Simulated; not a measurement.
# BSbHO at 2 levels of theory: results, times and hardware

BSbHO (SMILES O[B-]#[Sb]) has 4 atoms, and is taken here with a charge of −1 and with spin multiplicity 1. A run at the r²SCAN-D4/def2-SVPD level (83 basis functions) needed 1.8 s, on 1 thread of an Arm Neoverse V2. Every run below took under ten seconds.

Neighbour distances: B–Sb 2.25 Å, B–O 1.21 Å, O–H 0.95 Å. Single points, computed with an electronic-structure code. Each run used 1 thread of an Arm Neoverse V2.
- r²SCAN-D4 (def2-SVPD, 83 functions; no search from other starts; core potential): 1.8 s; energy −340.87586 hartree
- HF (STO-3G, 38 functions): 0.42 s; energy −6349.87883 hartree

No cost ratio is given, since the runs differ in settings.

The r²SCAN-D4/def2-SVPD run was launched with `dft run input.yaml --threads 1 --pin off --max-ram 2610MiB --events-out events.jsonl --progress --plain --runs-dir runs`.

Each time is the wall time of a single run on a host shared with other jobs, which makes it rough. The program was a development build of December 2026, and later builds may differ in speed. Unless noted, its times include a search for a lower state from other starts. Results belong to these settings; their convergence is not shown here.
